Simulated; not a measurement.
The cost of calculations on C2H2F3Ga

C2H2F3Ga has 8 atoms, and is taken here as neutral and with spin multiplicity 1. A run at the r²SCAN-D4/def2-SVP level (112 basis functions) needed 2.5 s, on 2 threads of an Intel Xeon Platinum 8259CL (Cascade Lake). Every run below took under ten seconds.

Neighbour distances: Ga–F 1.84 Å, C–F 1.34 Å, C–C 1.31 Å, C–H 1.07 Å. No bond of normal length joins C2H2F2 and GaF, which come within 2.76 Å. Single points, run with an electronic-structure code. Each one ran with 2 threads of an Intel Xeon Platinum 8259CL (Cascade Lake).

Method     Basis                     Energy (hartree)  HOMO–LUMO gap (eV)  Wall time  Notes
r²SCAN-D4  def2-SVP (112 functions)  −2301.09876       5.03                2.5 s      no search from other starts
HF         STO-3G (45 functions)     −2270.86600       –                   3.3 s

No ratio is drawn from the two times, since the runs differ in settings.

The r²SCAN-D4/def2-SVP run was launched with:
    dft run input.yaml --threads 2 --pin off --max-ram 4350MiB --events-out events.jsonl --progress --plain --runs-dir runs

Times are wall-clock times, each measured once on a shared host, where other jobs can slow it. The times of the program are those of a development build of December 2026. Unless noted, its times include a search for a lower state from other starts. The results hold for the settings shown, and need not be converged.
